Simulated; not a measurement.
Timings for C10H8AlCl2: PBE, PBE0 and more

C10H8AlCl2 has 21 atoms, and is taken here with a charge of +1 and with spin multiplicity 3, which need not be its ground state. A run at the PBE0-D4/def2-SVP level (234 basis functions) needed 47 s, on 4 threads of an Arm Neoverse V2. Every run below took under five minutes.

Neighbour distances: C–Cl 1.72 Å, Al–C 2.15 to 2.21 Å, C–C 1.44 Å, C–H 1.10 Å. Single points, computed with an electronic-structure code. Settings: def2-SVP (234 functions); unrestricted; no search from other starts. Each run used 4 threads of an Arm Neoverse V2.

Method     Energy (hartree)  Wall time  Notes
PBE-D4     −1546.70336       20 s       started from an earlier run
r²SCAN-D4  −1547.37283       82 s       started from an earlier run
PBE0-D4    −1546.82393       47 s

No ratio to PBE-D4 is drawn for r²SCAN-D4 or PBE0-D4, because of different settings or a start from an earlier run.

The PBE0-D4 run was launched with:
    dft run in.yaml --threads 4 --pin off --events-out ev --progress --plain --max-ram 6963MiB

Times are wall-clock times, each measured once on a host shared with other jobs, which makes it rough. The program was a development build of December 2026, and later builds may differ in speed. The results hold for the settings shown, and need not be converged.
